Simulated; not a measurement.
# The cost of calculations on CaAu2Si2

The system is a crystal of composition CaAu2Si2. A relaxation of cell and atoms at the r²SCAN level (5 atoms, 6×6×6 k mesh) took 84 s, on 1 thread of an Arm Neoverse V2.

Starting cell: 5 atoms, space group I4/mmm, edges of 5.868 Å, angles of 136.8°, 136.8° and 62.7°, 18.70 Å³ per atom. Relaxations of cell and atoms, run with an electronic-structure code. Settings: a 6×6×6 k mesh; no spin polarisation.
- PBE (plane waves to 420 eV with PAW): 16 s on 1 thread of an AMD EPYC 9R45 (Zen 5); relaxed volume 19.26 Å³/atom, no gap
- PBEsol (plane waves to 420 eV with PAW): 39 s on 1 thread of an Arm Neoverse V1; relaxed volume 18.47 Å³/atom, no gap
- r²SCAN (plane waves to 500 eV with PAW): 84 s on 1 thread of an Arm Neoverse V2; relaxed volume 18.81 Å³/atom, no gap

No ratio to PBE is drawn for r²SCAN, since the runs differ in hardware and settings.

The r²SCAN run was launched with `dft run input.yaml --threads 1 --pin off --max-ram 2560MiB --backend cpu --events-out ev --progress --plain --runs-dir out`.

Times are wall-clock times, each measured once on a shared host, where other jobs can slow it. The program was a development build of December 2026, and later builds may differ in speed. Results belong to these settings; their convergence is not shown here.
